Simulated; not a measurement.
# C5H3FO at 2 levels of theory: results, times and hardware

C5H3FO (SMILES O=C=CC#CCF) has 10 atoms, and is taken here as neutral and with spin multiplicity 1. A run at the r²SCAN-D4/def2-SVP level (113 basis functions) finished in 1.6 s, on 2 threads of an Intel Xeon at 2.7 GHz. Every run below took under ten seconds.

Neighbour distances: C–F 1.38 Å, C–O 1.16 Å, C–C 1.20 to 1.45 Å, C–H 1.08 to 1.10 Å. Single points, computed with an electronic-structure code. Each run used 2 threads of an Intel Xeon at 2.7 GHz.
- r²SCAN-D4 (def2-SVP, 113 functions; no search from other starts): 1.6 s; energy −366.81767 hartree
- HF (STO-3G, 38 functions): 0.30 s; energy −360.48563 hartree

No cost ratio is given, since the runs differ in settings.

The r²SCAN-D4/def2-SVP run was launched with `dft run input.yaml --threads 2 --pin off --max-ram 4350MiB --events-out events.jsonl --progress --plain --runs-dir runs`.

Times are wall-clock times, each measured once on a shared host, where other jobs can slow it. The times of the program are those of a development build of December 2026. Unless noted, its times include a search for a lower state from other starts. Results belong to these settings; their convergence is not shown here.
